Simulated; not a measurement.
# Timings for AlH3: PBE, CCSD(T) and more

AlH3 has 4 atoms, and is taken here as neutral and with spin multiplicity 3, which need not be its ground state. A run at the CCSD(T)/def2-QZVPP level (160 basis functions) finished in 9.0 s, on 4 threads of an Arm Neoverse V1. Every run below took under a minute.

Neighbour distances: Al–H 1.56 Å. No bond of normal length joins AlH2 and H, which come within 2.04 Å. Single points, computed with an electronic-structure code. Settings: unrestricted.

| Method | Basis | Energy (hartree) | Correlation energy (hartree) | Wall time | Hardware | Notes |
| --- | --- | --- | --- | --- | --- | --- |
| PBE | aug-cc-pVDZ (54 functions) | −243.88931 | – | 1.3 s | 1 thread, Intel Xeon 6975P-C (Granite Rapids) |  |
| r²SCAN | aug-cc-pVDZ (54 functions) | −244.00648 | – | 3.5 s | 1 thread, Intel Xeon 6975P-C (Granite Rapids) |  |
| HF | aug-cc-pVDZ (54 functions) | −243.48421 | – | 0.33 s | 1 thread, Intel Xeon 6975P-C (Granite Rapids) |  |
| B3LYP | aug-cc-pVDZ (54 functions) | −244.05734 | – | 1.1 s | 1 thread, Intel Xeon 6975P-C (Granite Rapids) |  |
| HSE06 | aug-cc-pVDZ (54 functions) | −243.90807 | – | 0.81 s | 1 thread, Intel Xeon 6975P-C (Granite Rapids) |  |
| ωB97M-V | aug-cc-pVDZ (54 functions) | −243.99085 | – | 2.8 s | 1 thread, Intel Xeon 6975P-C (Granite Rapids) |  |
| B2PLYP | aug-cc-pVDZ (54 functions) | −243.90118 | – | 1.5 s | 1 thread, Intel Xeon 6975P-C (Granite Rapids) | 5 frozen orbitals |
| RPA@PBE | aug-cc-pVDZ (54 functions) | −243.65377 | −0.18472 | 2.7 s | 1 thread, Intel Xeon 6975P-C (Granite Rapids) | 5 frozen orbitals |
| CCSD(T) | aug-cc-pVDZ (54 functions) | −243.57645 | −0.09223 | 1.5 s | 1 thread, Intel Xeon 6975P-C (Granite Rapids) | 5 frozen orbitals |
| CCSD(T) | def2-QZVPP (160 functions) | −243.60466 | −0.10666 | 9.0 s | 4 threads, Arm Neoverse V1 | 5 frozen orbitals |
| CCSDT | def2-SVP (33 functions) | −243.48769 | −0.08392 | 1.4 s | 1 thread, Intel Xeon 6975P-C (Granite Rapids) | 5 frozen orbitals |
| CCSDT(Q) | aug-cc-pVDZ (54 functions) | −243.57736 | −0.09314 | 16 s | 1 thread, Intel Xeon 6975P-C (Granite Rapids) | 5 frozen orbitals |

No ratio to PBE/aug-cc-pVDZ is drawn for the higher levels, because of different hardware or settings or searches for a lower state. CCSDT(Q)/aug-cc-pVDZ lies 0.91 millihartree below CCSD(T)/aug-cc-pVDZ.

The CCSD(T)/def2-QZVPP run was launched with `dft run in.yaml --threads 4 --pin off --events-out ev --progress --plain --max-ram 9574MiB`.

Each time is the wall time of a single run on a host shared with other jobs, which makes it rough. The times of the program are those of a development build of December 2026. Unless noted, its times include a search for a lower state from other starts. Results belong to these settings; their convergence is not shown here.
